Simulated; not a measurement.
# The cost of calculations on C5H7F2O2

C5H7F2O2 (SMILES FC(F)C[C+]1OCCO1) has 16 atoms, and is taken here with a charge of +1 and with spin multiplicity 1. A run at the CCSD(T)/def2-SVP level (161 basis functions) took 93 s, on 4 threads of an Arm Neoverse V1.

Neighbour distances: C–F 1.35 Å, C–O 1.28 to 1.47 Å, C–C 1.47 to 1.55 Å, C–H 1.10 Å. Single points, computed with an electronic-structure code. Each run used 4 threads of an Arm Neoverse V1.
- MP2 (def2-TZVPP, 377 functions; 9 frozen orbitals): 14 s; energy −543.74920 hartree, correlation energy −1.74742 hartree
- CCSD(T) (def2-SVP, 161 functions; 9 frozen orbitals): 93 s; energy −542.82923 hartree, correlation energy −1.47900 hartree

No ratio is drawn from the two times, since the runs differ in settings.

Another geometry was used too. Neighbour distances: C–F 1.34 Å, C–O 1.27 to 1.44 Å, C–C 1.48 to 1.56 Å, C–H 1.09 to 1.10 Å. Single point, computed with an electronic-structure code. Settings: def2-SVP (161 functions); no search from other starts. r²SCAN-D4 took 2.9 s on 4 threads of an Arm Neoverse V1. Result: energy −543.92364 hartree.

The CCSD(T)/def2-SVP run was launched with `dft run input.yaml --threads 4 --pin off --max-ram 7830MiB --events-out events.jsonl --progress --plain --runs-dir runs`.

Each time is the wall time of a single run on a shared host, where other jobs can slow it. The times of the program are those of a development build of December 2026. Unless noted, its times include a search for a lower state from other starts. Results belong to these settings; their convergence is not shown here.
